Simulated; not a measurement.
Timings for BSi48C48: PBEsol and HSE06

The system is a supercell of composition BSi48C48 with a charge of +3 per cell. A run at the HSE06 level (97 atoms, 1×1×1 shifted k mesh) finished in 14 s, on one NVIDIA GB200 GPU and 8 threads of an Arm Neoverse V2. Every run below took under a minute.

Cell: 97 atoms, edges of 9.234, 10.663 and 10.076 Å, angles of 90°, 10.23 Å³ per atom. Single point with forces, populations and analysis of states, run with an electronic-structure code. Settings: plane waves to 420 eV with PAW; a 1×1×1 shifted k mesh; no spin polarisation; symmetry off. HSE06 took 14 s on one NVIDIA GB200 GPU and 8 threads of an Arm Neoverse V2. Result: largest force 0.214 eV/Å.

At one k point in this cell, the results of HSE06 may be off.

Starting cell: 97 atoms, edges of 9.234, 10.663 and 10.076 Å, angles of 90°, 10.23 Å³ per atom. Its atoms' positions may differ from those above. Relaxation of the atoms, computed with an electronic-structure code. Further output: populations. Settings: plane waves to 420 eV with PAW; a 1×1×1 shifted k mesh; no spin polarisation; symmetry off. PBEsol took 5.7 s on one NVIDIA GB200 GPU and 8 threads of an Arm Neoverse V2. Result: gap 1.41 eV.

The HSE06 run was launched with:
    dft run in.yaml --threads 8 --pin off --max-ram 118750MiB --runs-dir r --events-out ev --progress --plain --backend cuda --devices 0, --max-vram 170GiB

Each time is the wall time of a single run on a shared host, where other jobs can slow it. Other jobs may have used the GPU too. The program was a development build of December 2026, and later builds may differ in speed. Gaps lie between the cell's highest filled and lowest empty level on the k mesh. The results hold for the settings shown, and need not be converged.
